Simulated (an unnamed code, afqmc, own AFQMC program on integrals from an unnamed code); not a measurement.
TiOCl2 at 8 levels of theory: results, times and hardware

TiOCl2 has 4 atoms, and is taken here as neutral and with spin multiplicity 3, which need not be its ground state.

Neighbour distances: Ti–Cl 2.22 Å, Ti–O 1.57 Å. The geometry need not be a minimum. Single points, run with the unnamed code. Settings: unrestricted.

Method   Basis                       Energy (hartree)  Correlation energy (hartree)  Wall time  Hardware                                           Notes
PBE      def2-TZVP (150 functions)   −1844.55793       –                             30 s       1 thread, AMD EPYC 7R13 (Zen 3)
r²SCAN   def2-TZVP (150 functions)   −1845.09845       –                             75 s       1 thread, AMD EPYC 7R13 (Zen 3)
B3LYP    def2-TZVP (150 functions)   −1845.25685       –                             35 s       1 thread, AMD EPYC 7R13 (Zen 3)
PBE0     def2-TZVP (150 functions)   −1844.62258       –                             44 s       1 thread, AMD EPYC 7R13 (Zen 3)
ωB97M-V  def2-TZVP (150 functions)   −1845.07349       –                             2.2 min    1 thread, AMD EPYC 7R13 (Zen 3)
B2PLYP   def2-TZVP (150 functions)   −1844.63685       –                             76 s       1 thread, AMD EPYC 7R13 (Zen 3)                    20 frozen orbitals
CCSD(T)  def2-QZVPP (290 functions)  −1843.28278       −0.80348                      3.4 min    1 × NVIDIA H100 + 1 thread, AMD EPYC 7R13 (Zen 3)  20 frozen orbitals

No ratio to PBE/def2-TZVP is drawn for the higher levels, because of different hardware or settings or searches for a lower state.

The geometry is the same as above. Single point, computed with afqmc (an in-house AFQMC program). Settings: def2-TZVP (150 functions); unrestricted; 24 correlated electrons; integrals made beforehand. AFQMC/CISD (phaseless, with the CISD trial state; statistical error 0.70 millihartree) result: energy −1843.16622 hartree.

The AFQMC/CISD/def2-TZVP run was launched with:
    afqmc ham --method phaseless --trial cisd --walkers 500 --populations 10 --least-time 60 --time-step 0.005 --steps-per-block 50 --equilibration-blocks 40 --max-blocks 4000 --target-error 0.0003 --factor-cut 1e-05 --start spin_pure --seed 1479 --release-times 0.24,0.48,0.8,1.2 --release-step 0.04 --release-every 5 --taylor-order 6

Each time is the wall time of a single run on a host shared with other jobs, which makes it rough. Other jobs may have used the GPU too. The unnamed code was a development build of December 2026, and later builds may differ in speed. Unless noted, its times include a search for a lower state from other starts. The results hold for the settings shown, and need not be converged.
